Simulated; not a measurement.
# CH5NaSi: results and run times by method

CH5NaSi has 8 atoms, and is taken here as neutral and with spin multiplicity 1. A run at the r²SCAN-D4/def2-SVP level (72 basis functions) took 2.1 s, on 1 thread of an Arm Neoverse V2. Every run below took under ten seconds.

Neighbour distances include: Na–Si 2.82 Å, Si–C 1.90 Å, Na–C 2.96 Å, Si–H 1.49 Å. Single points, run with an electronic-structure code. Hardware for each run: 1 thread of an Arm Neoverse V2.
- r²SCAN-D4 (def2-SVP, 72 functions; no search from other starts): 2.1 s; energy −492.49866 hartree
- HF (STO-3G, 28 functions): 0.12 s; energy −485.58679 hartree

No cost ratio is given, since the runs differ in settings.

The r²SCAN-D4/def2-SVP run was launched with `dft run input.yaml --threads 1 --pin off --max-ram 2610MiB --events-out events.jsonl --progress --plain --runs-dir runs`.

Each time is the wall time of a single run on a host shared with other jobs, which makes it rough. The times of the program are those of a development build of December 2026. Unless noted, its times include a search for a lower state from other starts. Results belong to these settings; their convergence is not shown here.
